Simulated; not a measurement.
# How long does r²SCAN take for CH6AlFSi?

CH6AlFSi (SMILES C[SiH+][AlH2-][F]) has 10 atoms, and is taken here as neutral and with spin multiplicity 1. A run at the r²SCAN-D4/def2-SVP level (94 basis functions) took 1.9 s, on 2 threads of an Arm Neoverse V1. Every run below took under ten seconds.

Neighbour distances include: Al–Si 2.52 Å, Al–F 1.66 Å, Si–C 1.91 Å, Si–H 1.49 Å. Single points, computed with an electronic-structure code. Each one ran with 2 threads of an Arm Neoverse V1.
- r²SCAN-D4 (def2-SVP, 94 functions; no search from other starts): 1.9 s; energy −673.08159 hartree
- HF (STO-3G, 34 functions): 0.21 s; energy −663.52256 hartree

No cost ratio is given, since the runs differ in settings.

The r²SCAN-D4/def2-SVP run was launched with `dft run input.yaml --threads 2 --pin off --max-ram 4350MiB --events-out events.jsonl --progress --plain --runs-dir runs`.

Times are wall-clock times, each measured once on a shared host, where other jobs can slow it. The program was a development build of December 2026, and later builds may differ in speed. Unless noted, its times include a search for a lower state from other starts. Results belong to these settings; their convergence is not shown here.
